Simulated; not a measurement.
C2H7NS2: results and run times by method

C2H7NS2 has 12 atoms, and is taken here with a charge of +1 and with spin multiplicity 2. A run at the ωB97/aug-pcseg-2 level (399 basis functions) finished in 2.8 min, on 4 threads of an Arm Neoverse V1. Every run below took under five minutes.

Neighbour distances include: C–S 1.67 to 1.68 Å, C–N 1.33 Å, C–C 1.40 Å, S–H 1.23 to 1.24 Å. The geometry need not be a minimum. Single point, computed with an electronic-structure code. Settings: aug-pcseg-2 (399 functions); unrestricted. ωB97 took 2.8 min on 4 threads of an Arm Neoverse V1. Result: energy −931.18881 hartree.

Another geometry was used too. Neighbour distances include: C–S 1.74 to 1.81 Å, C–N 1.44 Å, C–C 1.55 Å, S–H 1.33 to 1.35 Å. The geometry need not be a minimum. Single point with forces, computed with an electronic-structure code. Settings: aug-cc-pVTZ (399 functions); unrestricted. revPBE took 58 s on 4 threads of an Arm Neoverse V1. Result: energy −931.13559 hartree.

The ωB97/aug-pcseg-2 run was launched with:
    dft run in.yaml --threads 4 --pin off --events-out ev --progress --plain --max-ram 10444MiB

Times are wall-clock times, each measured once on a shared host, where other jobs can slow it. The times of the program are those of a development build of December 2026. Unless noted, its times include a search for a lower state from other starts. The results hold for the settings shown, and need not be converged.
